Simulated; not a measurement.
# Na32SiF31 at 2 levels of theory: results, times and hardware

The system is a supercell of composition Na32SiF31 with a charge of −2 per cell. A run at the HSE06 level (64 atoms, 1×1×1 shifted k mesh) needed 31 s, on one NVIDIA H100 GPU and 4 threads of an AMD EPYC 7R13 (Zen 3). Every run below took under a minute.

Cell: 64 atoms, edges of 9.260 Å, angles of 90°, 12.41 Å³ per atom. Single point with forces, populations and analysis of states, run with an electronic-structure code. Settings: plane waves to 420 eV with PAW; a 1×1×1 shifted k mesh; spin-polarised; symmetry off. HSE06 took 31 s on one NVIDIA H100 GPU and 4 threads of an AMD EPYC 7R13 (Zen 3). Result: gap 1.36 eV, largest force 0.148 eV/Å, net moment 1.00 μB.

Starting cell: 64 atoms, edges of 9.260 Å, angles of 90°, 12.41 Å³ per atom. Its atoms' positions may differ from those above. Relaxation of the atoms, computed with an electronic-structure code. Further output: populations. Settings: plane waves to 420 eV with PAW; a 1×1×1 shifted k mesh; spin-polarised; symmetry off. PBEsol took 10 s on one NVIDIA H100 GPU and 4 threads of an AMD EPYC 7R13 (Zen 3). Result: gap 0.36 eV, net moment 1.00 μB.

The HSE06 run was launched with `dft run in.yaml --threads 4 --pin off --max-ram 42750MiB --runs-dir r --events-out ev --progress --plain --backend cuda --devices 0, --max-vram 37GiB`.

Each time is the wall time of a single run on a shared host, where other jobs can slow it. Other jobs may have used the GPU too. The program was a development build of December 2026, and later builds may differ in speed. With spin, its times can include a search for a lower state. Gaps lie between the cell's highest filled and lowest empty level on the k mesh. The results hold for the settings shown, and need not be converged.
